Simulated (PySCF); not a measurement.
# C3H12NO3Yb: results and run times by method

C3H12NO3Yb has 20 atoms, and is taken here as neutral and with spin multiplicity 1. A run at the CAM-B3LYP level (191 basis functions) took 19 s in PySCF, on 4 threads of an Arm Neoverse V2, building on an earlier run. Every run below took under a minute.

Neighbour distances include: Yb–O 2.03 Å, Yb–N 2.45 Å, C–O 1.37 Å, N–H 1.02 Å. Single points with forces, computed with PySCF 2.14.0. Settings: Yb lcecp-1-SVP with ECP59, O def2-SVP, C def2-SVP, H def2-SVP, N def2-SVP (191 functions); density fitting; 13 f electrons in the core, outside the multiplicity; started from an earlier run. Each one ran with 4 threads of an Arm Neoverse V2.

| Method | Energy (hartree) | HOMO–LUMO gap (eV) | Dipole (D) | Wall time |
| --- | --- | --- | --- | --- |
| PBE | −440.79683 | 3.93 | 4.75 | 14 s |
| CAM-B3LYP | −441.07592 | 8.32 | 4.81 | 19 s |

No ratio is drawn from the two times, because of a start from an earlier run.

The CAM-B3LYP run was launched with `OMP_NUM_THREADS=4 python run.py`.

Each time is the wall time of a single run on a host shared with other jobs, which makes it rough. The results hold for the settings shown, and need not be converged.
